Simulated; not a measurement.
# How long does CCSD(T) take for C3H11NO2Si?

C3H11NO2Si has 18 atoms, and is taken here as neutral and with spin multiplicity 1. A run at the CCSD(T)/def2-TZVPP level (382 basis functions) took 15 s, on one NVIDIA H100 GPU and 2 threads of an AMD EPYC 7R13 (Zen 3). Every run below took under a minute.

Neighbour distances include: Si–O 1.66 Å, Si–N 1.95 Å, Si–C 1.71 Å, C–N 1.47 Å. Single points, computed with an electronic-structure code.

| Method | Basis | Energy (hartree) | Correlation energy (hartree) | HOMO–LUMO gap (eV) | Wall time | Hardware | Notes |
| --- | --- | --- | --- | --- | --- | --- | --- |
| BLYP-D4 | def2-TZVPP (382 functions) | −615.75812 | – | – | 3.1 s | 1 × NVIDIA H100 + 2 threads, AMD EPYC 7R13 (Zen 3) |  |
| PBE-D4 | def2-TZVPP (382 functions) | −615.31374 | – | – | 3.0 s | 1 × NVIDIA H100 + 2 threads, AMD EPYC 7R13 (Zen 3) |  |
| B97M-V | def2-TZVPP (382 functions) | −615.72362 | – | – | 3.3 s | 1 × NVIDIA H100 + 2 threads, AMD EPYC 7R13 (Zen 3) |  |
| r²SCAN-D4 | def2-TZVPP (382 functions) | −615.64984 | – | – | 2.2 s | 1 × NVIDIA H100 + 2 threads, AMD EPYC 7R13 (Zen 3) |  |
| HF | STO-3G (50 functions) | −605.56943 | – | – | 0.35 s | 2 threads, AMD EPYC 7R13 (Zen 3) |  |
| B3LYP-D4 | def2-TZVPP (382 functions) | −615.90197 | – | – | 1.9 s | 1 × NVIDIA H100 + 2 threads, AMD EPYC 7R13 (Zen 3) |  |
| PBE0-D4 | def2-TZVPP (382 functions) | −615.36622 | – | 4.91 | 1.9 s | 1 × NVIDIA H100 + 2 threads, AMD EPYC 7R13 (Zen 3) |  |
| ωB97M-V | def2-TZVPP (382 functions) | −615.69629 | – | – | 3.3 s | 1 × NVIDIA H100 + 2 threads, AMD EPYC 7R13 (Zen 3) |  |
| PBE-QIDH | def2-TZVPP (382 functions) | −615.23173 | – | – | 3.1 s | 1 × NVIDIA H100 + 2 threads, AMD EPYC 7R13 (Zen 3) | 11 frozen orbitals |
| MP2 | def2-QZVPP (742 functions) | −614.80332 | −1.45123 | – | 5.5 s | 1 × NVIDIA H100 + 2 threads, AMD EPYC 7R13 (Zen 3) | 11 frozen orbitals |
| RPA@PBE | def2-TZVPP (382 functions) | −615.42621 | −2.17849 | – | 4.3 s | 1 × NVIDIA H100 + 2 threads, AMD EPYC 7R13 (Zen 3) | 11 frozen orbitals |
| CCSD(T) | def2-TZVPP (382 functions) | −614.78480 | −1.45800 | – | 15 s | 1 × NVIDIA H100 + 2 threads, AMD EPYC 7R13 (Zen 3) | 11 frozen orbitals |

No ratio to PBE-D4/def2-TZVPP is drawn for the higher levels, because of different settings or a GPU on a shared host.

The CCSD(T)/def2-TZVPP run was launched with `dft run in.yaml --threads 2 --pin off --events-out ev --progress --plain --max-ram 20480MiB --backend cuda --devices 0, --max-vram 18GiB`.

Each time is the wall time of a single run on a shared host, where other jobs can slow it. Other jobs may have used the GPU too. The times of the program are those of a development build of December 2026. Unless noted, its times include a search for a lower state from other starts. Results belong to these settings; their convergence is not shown here.
